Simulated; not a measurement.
# What PBE and CCSD(T) cost for CHOS

CHOS (SMILES [CH+]1OS1) has 4 atoms, and is taken here with a charge of +1 and with spin multiplicity 1. A run at the CCSD(T)/def2-TZVPP level (118 basis functions) finished in 9.5 s, on 2 threads of an Intel Xeon Platinum 8175M (Skylake).

Neighbour distances: S–O 1.88 Å, C–S 1.65 Å, C–O 1.25 Å, C–H 1.09 Å. Single points, run with an electronic-structure code. Settings: def2-TZVPP (118 functions). Each run used 2 threads of an Intel Xeon Platinum 8175M (Skylake).

| Method | Energy (hartree) | Correlation energy (hartree) | HOMO–LUMO gap (eV) | Wall time | Notes |
| --- | --- | --- | --- | --- | --- |
| PBE-D4 | −511.47612 | – | – | 1.2 s |  |
| r²SCAN-D4 | −511.67202 | – | – | 2.4 s |  |
| B3LYP-D4 | −511.77419 | – | – | 2.0 s |  |
| PBE0-D4 | −511.49107 | – | 4.38 | 1.7 s |  |
| ωB97M-V | −511.70325 | – | – | 4.4 s |  |
| CCSD(T) | −511.07568 | −0.59270 | – | 9.5 s | 7 frozen orbitals |

At the same numerical settings on the same kind of machine, r²SCAN-D4 took about 1.9 times as long as PBE-D4, ωB97M-V about 3.5 times and CCSD(T) about 7.6 times.

The CCSD(T) run was launched with `dft run in.yaml --threads 2 --pin off --events-out ev --progress --plain --max-ram 4352MiB`.

Each time is the wall time of a single run on a shared host, where other jobs can slow it. The times of the program are those of a development build of December 2026. Unless noted, its times include a search for a lower state from other starts. The results hold for the settings shown, and need not be converged.
